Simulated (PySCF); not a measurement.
# How long does M06-L take for C5H7S2Sm?

C5H7S2Sm has 15 atoms, and is taken here as neutral and with spin multiplicity 1. A run at the M06-L level (174 basis functions) finished in 18 s in PySCF, on 4 threads of an Arm Neoverse V1, building on an earlier run. Every run below took under a minute.

Neighbour distances include: Sm–S 2.65 to 2.67 Å, Sm–C 2.69 to 2.71 Å, C–C 1.41 to 1.42 Å, S–H 1.36 Å. Single points with forces, run with PySCF 2.14.0. Settings: Sm lcecp-1-SVP with ECP51, C def2-SVP, H def2-SVP, S def2-SVP (174 functions); density fitting; 5 f electrons in the core, outside the multiplicity; started from an earlier run. Each one ran with 4 threads of an Arm Neoverse V1.
- BP86: 12 s; energy −1025.73544 hartree, HOMO–LUMO gap 3.06 eV, dipole 1.18 D
- M06-L: 18 s; energy −1025.57889 hartree, HOMO–LUMO gap 3.82 eV, dipole 1.00 D

No cost ratio is given, because of a start from an earlier run.

The M06-L run was launched with `OMP_NUM_THREADS=4 python run.py`.

Times are wall-clock times, each measured once on a host shared with other jobs, which makes it rough. Results belong to these settings; their convergence is not shown here.
